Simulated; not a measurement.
# The cost of calculations on Cs2SnAs2

The system is a crystal of composition Cs2SnAs2. A relaxation of cell and atoms at the r²SCAN+rVV10 level (5 atoms, 6×6×4 k mesh) took 4.2 min, on 2 threads of an Intel Xeon at 2.5 GHz (Skylake/Cascade Lake).

Starting cell: 5 atoms, space group P-3m1, edges of 4.866, 4.866 and 9.261 Å, angles of 90°, 90° and 120°, 37.98 Å³ per atom. Relaxation of cell and atoms, computed with an electronic-structure code. Settings: plane waves to 500 eV with PAW; a 6×6×4 k mesh; no spin polarisation. r²SCAN+rVV10 took 4.2 min on 2 threads of an Intel Xeon at 2.5 GHz (Skylake/Cascade Lake). Result: relaxed volume 35.05 Å³/atom, no gap.

Starting cell: 5 atoms, space group P-3m1, edges of 5.211, 5.211 and 8.638 Å, angles of 90°, 90° and 120°, 40.63 Å³ per atom. Relaxation of cell and atoms, computed with an electronic-structure code. Settings: plane waves to 420 eV with PAW; a 6×6×4 k mesh; no spin polarisation. PBEsol took 81 s on 2 threads of an Arm Neoverse V1. Result: relaxed volume 37.98 Å³/atom, no gap.

The r²SCAN+rVV10 run was launched with `dft run input.yaml --threads 2 --pin off --max-ram 2211MiB --backend cpu --events-out ev --progress --plain --runs-dir out`.

Each time is the wall time of a single run on a host shared with other jobs, which makes it rough. The times of the program are those of a development build of December 2026. Results belong to these settings; their convergence is not shown here.
